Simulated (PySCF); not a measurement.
# What KT3 and B3LYP cost for C5H7BN2O2S

C5H7BN2O2S (SMILES CSc1nccnc1B(O)O) has 18 atoms, and is taken here as neutral and with spin multiplicity 1. A run at the B3LYP/def2-SVP level (193 basis functions) took 15 s in PySCF, on 1 thread of an Arm Neoverse V2. Every run below took under a minute.

Neighbour distances include: C–S 1.75 to 1.82 Å, C–N 1.32 to 1.34 Å, B–O 1.35 Å, C–C 1.39 to 1.41 Å. Single point, computed with PySCF 2.14.0 (with in-house routines). Settings: def2-SVP (193 functions); density fitting. B3LYP took 15 s on 1 thread of an Arm Neoverse V2. Result: energy −877.37934 hartree, HOMO–LUMO gap 4.50 eV, dipole 1.81 D.

The geometry is the same as above. NMR calculation with field gradients and fields on a grid, run with PySCF 2.14.0 (with in-house routines). Settings: 6-31G* (172 functions); density fitting. KT3 took 52 s on 1 thread of an Arm Neoverse V2. Result: mean C shielding 84.2 ppm, mean H shielding 27.85 ppm, HOMO–LUMO gap 3.14 eV.

Each time is the wall time of a single run on a host shared with other jobs, which makes it rough. Results belong to these settings; their convergence is not shown here.
